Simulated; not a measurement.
# C4H5BF2O at 2 levels of theory: results, times and hardware

C4H5BF2O (SMILES CC(=O)C=CB(F)F) has 13 atoms, and is taken here as neutral and with spin multiplicity 1. A run at the r²SCAN-D4/def2-SVP level (137 basis functions) needed 1.6 s, on 4 threads of an Arm Neoverse V1. Every run below took under ten seconds.

Neighbour distances include: C–O 1.20 Å, B–F 1.32 Å, C–C 1.33 to 1.51 Å, B–C 1.55 Å. Single points, run with an electronic-structure code. Each one ran with 4 threads of an Arm Neoverse V1.

| Method | Basis | Energy (hartree) | Wall time | Notes |
| --- | --- | --- | --- | --- |
| r²SCAN-D4 | def2-SVP (137 functions) | −454.72248 | 1.6 s | no search from other starts |
| HF | STO-3G (45 functions) | −446.89399 | 0.18 s |  |

No ratio is drawn from the two times, since the runs differ in settings.

The r²SCAN-D4/def2-SVP run was launched with `dft run input.yaml --threads 4 --pin off --max-ram 7830MiB --events-out events.jsonl --progress --plain --runs-dir runs`.

Each time is the wall time of a single run on a shared host, where other jobs can slow it. The program was a development build of December 2026, and later builds may differ in speed. Unless noted, its times include a search for a lower state from other starts. Results belong to these settings; their convergence is not shown here.
